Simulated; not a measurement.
# The cost of calculations on Na2

Na2 has 2 atoms, and is taken here with a charge of +1 and with spin multiplicity 2. A run at the CCSD(T)/aug-cc-pVQZ level (166 basis functions) finished in 67 s, on 1 thread of an Intel Xeon at 2.5 GHz (Skylake/Cascade Lake). Every run below took under five minutes.

Neighbour distances: Na–Na 3.05 Å. Single points, computed with an electronic-structure code. Settings: unrestricted. Hardware for each run: 1 thread of an Intel Xeon at 2.5 GHz (Skylake/Cascade Lake).

| Method | Basis | Energy (hartree) | Wall time | Notes |
| --- | --- | --- | --- | --- |
| PBE | def2-TZVPP | −324.15888 | 3.1 s | also forces |
| HF | def2-TZVPP | −323.55088 | 1.2 s | also forces |
| B3LYP | def2-TZVPP | −324.41691 | 4.2 s | also forces |
| PBE0 | def2-TZVPP | −324.19024 | 3.2 s | also forces |
| ωB97M-V | def2-TZVPP | −324.35421 | 13 s | also forces |
| B2PLYP | def2-TZVPP | −324.25449 | 3.9 s |  |
| MP2 | aug-cc-pVQZ (166 functions) | −323.61351 | 8.4 s |  |
| CCSD(T) | aug-cc-pVTZ (98 functions) | −323.58992 | 16 s |  |
| CCSD(T) | aug-cc-pVQZ (166 functions) | −323.61651 | 67 s |  |

No ratio to PBE/def2-TZVPP is drawn for the higher levels, because of different settings or searches for a lower state.

The CCSD(T)/aug-cc-pVQZ run was launched with `dft run input.yaml --threads 1 --pin off --max-ram 3072MiB --backend cpu --events-out ev --progress --plain --runs-dir out`.

Each time is the wall time of a single run on a host shared with other jobs, which makes it rough. The program was a development build of December 2026, and later builds may differ in speed. Unless noted, its times include a search for a lower state from other starts. The results hold for the settings shown, and need not be converged.
